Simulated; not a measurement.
# Timings for C2H2ClSi: PBE and PBE0

C2H2ClSi (SMILES [SiH]#C[CH]Cl) has 6 atoms, and is taken here as neutral and with spin multiplicity 2. A geometry optimisation at the PBE0-D4/def2-SVP level (74 basis functions) took 27 s, on 2 threads of an Arm Neoverse V2.

Neighbour distances at the start include: C–Cl 1.79 Å, Si–C 1.78 Å, C–C 1.30 Å, Si–H 1.47 Å. Geometry optimisations, computed with an electronic-structure code. Settings: def2-SVP (74 functions); unrestricted.

| Method | Energy (hartree) | Dipole (D) | Wall time | Hardware |
| --- | --- | --- | --- | --- |
| PBE | −826.24361 | 0.72 | 24 s | 2 threads, Arm Neoverse V1 |
| PBE0-D4 | −826.30980 | 0.89 | 27 s | 2 threads, Arm Neoverse V2 |

No cost ratio is given, since the runs differ in hardware and settings.

The PBE0-D4 run was launched with `dft run input.yaml --threads 2 --pin off --max-ram 3072MiB --backend cpu --events-out ev --progress --plain --runs-dir out`.

Times are wall-clock times, each measured once on a host shared with other jobs, which makes it rough. The times of the program are those of a development build of December 2026. Unless noted, its times include a search for a lower state from other starts. The results hold for the settings shown, and need not be converged.
